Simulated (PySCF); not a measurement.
# What ωB97X and B97-2 cost for C5H8OS

C5H8OS (SMILES O=S1C=CCCC1) has 15 atoms, and is taken here as neutral and with spin multiplicity 1. An NMR calculation at the B97-2/IGLO-II level (215 basis functions) finished in 42 s in PySCF, on 1 thread of an Arm Neoverse V2. Every run below took under a minute.

Neighbour distances: S–O 1.47 Å, C–S 1.81 to 1.85 Å, C–C 1.32 to 1.53 Å, C–H 1.08 to 1.10 Å. NMR calculations with field gradients, run with PySCF 2.14.0 (with in-house routines). Settings: density fitting. Each run used 1 thread of an Arm Neoverse V2.
- B97-2 (IGLO-II, 215 functions): 42 s; mean C shielding 110.8 ppm, mean H shielding 28.89 ppm, HOMO–LUMO gap 5.71 eV
- ωB97X (MINI, 47 functions): 5.3 s; mean C shielding 160.1 ppm, mean H shielding 27.46 ppm, HOMO–LUMO gap 9.63 eV

No ratio is drawn from the two times, since the runs differ in settings.

Each time is the wall time of a single run on a host shared with other jobs, which makes it rough. The results hold for the settings shown, and need not be converged.
